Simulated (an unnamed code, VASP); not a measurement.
# CaSi15C16: results and run times by method

The system is a supercell of composition CaSi15C16 with a charge of −2 per cell. A run at the HSE06 level (32 atoms, 1×1×1 shifted k mesh) finished in 3.8 min in VASP, with 1 MPI rank on an AMD EPYC (Zen 5).

Cell: 32 atoms, edges of 7.586 Å, angles of 109.5°, 10.50 Å³ per atom. Single points with forces and stress, run with VASP 6.6.1. Settings: plane waves to 520 eV with PAW (C, Ca_sv, Si); a 1×1×1 shifted k mesh; no spin polarisation; symmetry off. Each one ran with 1 MPI rank on an AMD EPYC (Zen 5).
- PBE: 56 s; largest force 0.032 eV/Å
- HSE06 (PRECFOCK = Fast): 3.8 min; largest force 0.116 eV/Å

No ratio is drawn from the two times, because of possibly different loads on the hosts. The time of HSE06 includes a first step with PBE, which took 54 s.

The cell is the same as above. Single points with forces, run with the unnamed code. Settings: a 1×1×1 shifted k mesh; no spin polarisation. Each one ran with 8 threads of an Arm Neoverse V2.
- LDA (plane waves to 420 eV with PAW (an earlier set)): gap 2.80 eV, largest force 0.046 eV/Å
- r²SCAN (plane waves to 500 eV with PAW (an earlier set)): gap 3.28 eV, largest force 0.114 eV/Å

Each step of the HSE06 run was launched with `mpirun -np 1 vasp_std > vasp.out`.

Each time is the wall time of a single run on a host shared with other jobs, which makes it rough. The unnamed code was a development build of December 2026. Gaps lie between the cell's highest filled and lowest empty level on the k mesh. The 1×1×1 mesh is coarse, and a denser one would cost more. The results hold for the settings shown, and need not be converged.
